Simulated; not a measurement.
# What r²SCAN and CCSD(T) cost for H3S3O

H3S3O (SMILES OS.[S-]S) has 7 atoms, and is taken here with a charge of −1 and with spin multiplicity 1. A run at the CCSD(T)/def2-SVPD level (128 basis functions) finished in 17 s, on 2 threads of an Arm Neoverse V1. Every run below took under a minute.

Neighbour distances: S–S 2.12 Å, S–O 1.69 Å, S–H 1.37 to 1.38 Å, O–H 1.05 Å. No bond of normal length joins H2SO and HS2, which come within 1.97 Å. Single points, computed with an electronic-structure code. Each run used 2 threads of an Arm Neoverse V1.
- PBE0 (def2-TZVPD, 205 functions; also forces): 7.5 s; energy −1271.22359 hartree, HOMO–LUMO gap 3.95 eV
- MP2 (def2-TZVPPD, 244 functions; 16 frozen orbitals): 6.3 s; energy −1270.09075 hartree, correlation energy −0.81064 hartree
- CCSD(T) (def2-SVPD, 128 functions; 16 frozen orbitals): 17 s; energy −1269.51195 hartree, correlation energy −0.72500 hartree

No ratio to PBE0/def2-TZVPD is drawn for MP2/def2-TZVPPD or CCSD(T)/def2-SVPD, since the runs differ in settings.

Another geometry was used too. Neighbour distances: S–S 2.04 Å, S–O 1.62 Å, S–H 1.35 Å, O–H 1.05 Å. No bond of normal length joins H2SO and HS2, which come within 1.87 Å. Single point, computed with an electronic-structure code. Settings: def2-SVPD (128 functions); no search from other starts. r²SCAN-D4 took 2.6 s on 2 threads of an Arm Neoverse V1. Result: energy −1271.11358 hartree.

The CCSD(T)/def2-SVPD run was launched with `dft run input.yaml --threads 2 --pin off --max-ram 4350MiB --events-out events.jsonl --progress --plain --runs-dir runs`.

Times are wall-clock times, each measured once on a host shared with other jobs, which makes it rough. The program was a development build of December 2026, and later builds may differ in speed. Unless noted, its times include a search for a lower state from other starts. The results hold for the settings shown, and need not be converged.
